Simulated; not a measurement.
# The cost of calculations on C20H12ClN4Sc

C20H12ClN4Sc has 38 atoms, and is taken here with a charge of −1 and with spin multiplicity 2. A run at the PBE0-D4/def2-TZVP level (898 basis functions) needed 14 s, on one NVIDIA H100 GPU and 2 threads of an AMD EPYC 7R13 (Zen 3). Every run below took under a minute.

Neighbour distances include: Sc–Cl 2.30 Å, Sc–N 2.18 Å, C–N 1.38 Å, C–C 1.38 to 1.45 Å. Single points, run with an electronic-structure code. Settings: def2-TZVP (898 functions); unrestricted; no search from other starts; density fitting. Hardware for each run: one NVIDIA H100 GPU and 2 threads of an AMD EPYC 7R13 (Zen 3).

| Method | Energy (hartree) | Wall time | Notes |
| --- | --- | --- | --- |
| BLYP-D4 | −2209.76239 | 10 s | started from an earlier run |
| PBE-D4 | −2208.42232 | 9.6 s | started from an earlier run |
| PBE0-D4 | −2208.52550 | 14 s |  |

No ratio to PBE-D4 is drawn for PBE0-D4, since the runs differ in settings. The highest filled level lies above zero in at least one run, where the extra charge is then held only by the finite basis.

The PBE0-D4 run was launched with `dft run in.yaml --threads 2 --pin off --events-out ev --progress --plain --max-ram 22528MiB --backend cuda --devices 0, --max-vram 18GiB`.

Each time is the wall time of a single run on a host shared with other jobs, which makes it rough. Other jobs may have used the GPU too. The times of the program are those of a development build of December 2026. The results hold for the settings shown, and need not be converged.
